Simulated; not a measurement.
How long does CCSD(T) take for C2H5GaN2?

C2H5GaN2 (SMILES [NH2][Ga]1[CH]=N[CH2]1) has 10 atoms, and is taken here as neutral and with spin multiplicity 1. A run at the CCSD(T)/def2-TZVPP level (242 basis functions) needed 3.5 min, on 4 threads of an Arm Neoverse V1. Every run below took under five minutes.

Neighbour distances include: Ga–N 1.81 Å, Ga–C 2.00 to 2.02 Å, C–N 1.27 to 1.47 Å, N–H 1.01 Å. Single points, computed with an electronic-structure code. Hardware for each run: 4 threads of an Arm Neoverse V1.

Method     Basis                       Energy (hartree)  Correlation energy (hartree)  HOMO–LUMO gap (eV)  Dipole (D)  Wall time  Notes
LDA        def2-TZVPP (242 functions)  −2108.97319       –                             3.18                –           1.4 s
BLYP-D4    def2-TZVPP (242 functions)  −2113.63755       –                             3.28                –           2.3 s
B97M-V     def2-TZVPP (242 functions)  −2113.22637       –                             3.74                –           11 s
r²SCAN-D4  def2-TZVPP (242 functions)  −2113.49775       –                             3.63                2.85        6.0 s      also forces
BHLYP-D4   def2-TZVPP (242 functions)  −2113.47786       –                             7.52                –           3.6 s
HSE06-D4   def2-TZVPP (242 functions)  −2113.13449       –                             4.64                –           3.9 s
PBE0-D4    def2-TZVPP (242 functions)  −2113.14522       –                             5.42                –           3.5 s
B2PLYP     def2-TZVPP (242 functions)  −2113.09601       –                             –                   –           6.5 s      13 frozen orbitals
MP2        def2-QZVPP (467 functions)  −2112.12996       −1.26160                      –                   –           34 s       13 frozen orbitals
RPA@PBE    def2-TZVPP (242 functions)  −2112.25993       −1.51420                      –                   –           7.0 s      13 frozen orbitals
CCSD(T)    def2-TZVPP (242 functions)  −2111.84600       −1.02621                      –                   –           3.5 min    13 frozen orbitals

On like hardware and at like settings, B2PLYP/def2-TZVPP took about 4.8 times as long as LDA/def2-TZVPP, RPA@PBE/def2-TZVPP about 5.2 times and CCSD(T)/def2-TZVPP about 150 times. No ratio to LDA/def2-TZVPP is drawn for r²SCAN-D4/def2-TZVPP or MP2/def2-QZVPP, since the runs differ in settings.

The CCSD(T)/def2-TZVPP run was launched with:
    dft run in.yaml --threads 4 --pin off --events-out ev --progress --plain --max-ram 10444MiB

Times are wall-clock times, each measured once on a shared host, where other jobs can slow it. The times of the program are those of a development build of December 2026. Unless noted, its times include a search for a lower state from other starts. Results belong to these settings; their convergence is not shown here.
